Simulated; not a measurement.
# AlSi6: results and run times by method

AlSi6 has 7 atoms, and is taken here with a charge of +1 and with spin multiplicity 1. A run at the CCSD(T)/def2-TZVPP level (294 basis functions) took 13 min, on 4 threads of an Arm Neoverse V2, building on an earlier run.

Neighbour distances: Si–Si 2.38 to 2.74 Å, Al–Si 2.59 to 2.67 Å. Single points, computed with an electronic-structure code. Settings: no search from other starts; started from an earlier run. Each run used 4 threads of an Arm Neoverse V2.

| Method | Basis | Energy (hartree) | Correlation energy (hartree) | HOMO–LUMO gap (eV) | Wall time | Notes |
| --- | --- | --- | --- | --- | --- | --- |
| PBE-D4 | def2-TZVP (259 functions) | −1978.21708 | – | 1.36 | 4.5 s | also forces |
| r²SCAN-D4 | def2-TZVP (259 functions) | −1978.99422 | – | 1.47 | 11 s |  |
| PBE0-D4 | def2-TZVP (259 functions) | −1978.35903 | – | 2.63 | 9.0 s |  |
| r²SCANh-D4 | def2-TZVP (259 functions) | −1978.97583 | – | 1.95 | 13 s |  |
| ωB97M-V | def2-TZVP (259 functions) | −1979.03886 | – | 5.92 | 21 s |  |
| MP2 | def2-TZVP (259 functions) | −1975.97598 | −0.77876 | – | 7.0 s | 35 frozen orbitals |
| CCSD(T) | def2-TZVPP (294 functions) | −1976.04701 | −0.84945 | – | 13 min | 35 frozen orbitals |

No ratio to PBE-D4/def2-TZVP is drawn for the higher levels, since the runs differ in settings.

The CCSD(T)/def2-TZVPP run was launched with `dft run in.yaml --threads 4 --pin off --events-out ev --progress --plain --max-ram 4787MiB`.

Each time is the wall time of a single run on a shared host, where other jobs can slow it. The times of the program are those of a development build of December 2026. Results belong to these settings; their convergence is not shown here.
